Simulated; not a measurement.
The cost of calculations on Pb13Sn3Te16

The system is a periodic cell of composition Pb13Sn3Te16. A run at the HSE06 level (64 atoms, 1×1×1 shifted k mesh) took 2.0 min, on one NVIDIA H100 GPU and 4 threads of an AMD EPYC 7R13 (Zen 3).

Cell: 64 atoms, space group P1, edges of 12.854 Å, angles of 90°, 33.18 Å³ per atom. Single point with forces, populations and analysis of states, computed with an electronic-structure code. Settings: plane waves to 420 eV with PAW; a 1×1×1 shifted k mesh; no spin polarisation; symmetry off. HSE06 took 2.0 min on one NVIDIA H100 GPU and 4 threads of an AMD EPYC 7R13 (Zen 3). Result: largest force 0.022 eV/Å.

At one k point in this cell, the results of HSE06 may be off.

Starting cell: 64 atoms, space group P1, edges of 12.821 Å, angles of 90°, 32.93 Å³ per atom. Relaxation of the atoms and part of the cell, computed with an electronic-structure code. Further output: populations. Settings: plane waves to 420 eV with PAW; a 1×1×1 shifted k mesh; no spin polarisation; symmetry off. PBEsol took 34 s on one NVIDIA H100 GPU and 4 threads of an AMD EPYC 7R13 (Zen 3). Result: relaxed volume 33.18 Å³/atom, gap 1.09 eV.

The HSE06 run was launched with:
    dft run in.yaml --threads 4 --pin off --max-ram 61750MiB --runs-dir r --events-out ev --progress --plain --backend cuda --devices 0, --max-vram 37GiB

Times are wall-clock times, each measured once on a shared host, where other jobs can slow it. Other jobs may have used the GPU too. The program was a development build of December 2026, and later builds may differ in speed. Gaps are read on the k mesh, which can miss the band edges. The results hold for the settings shown, and need not be converged.
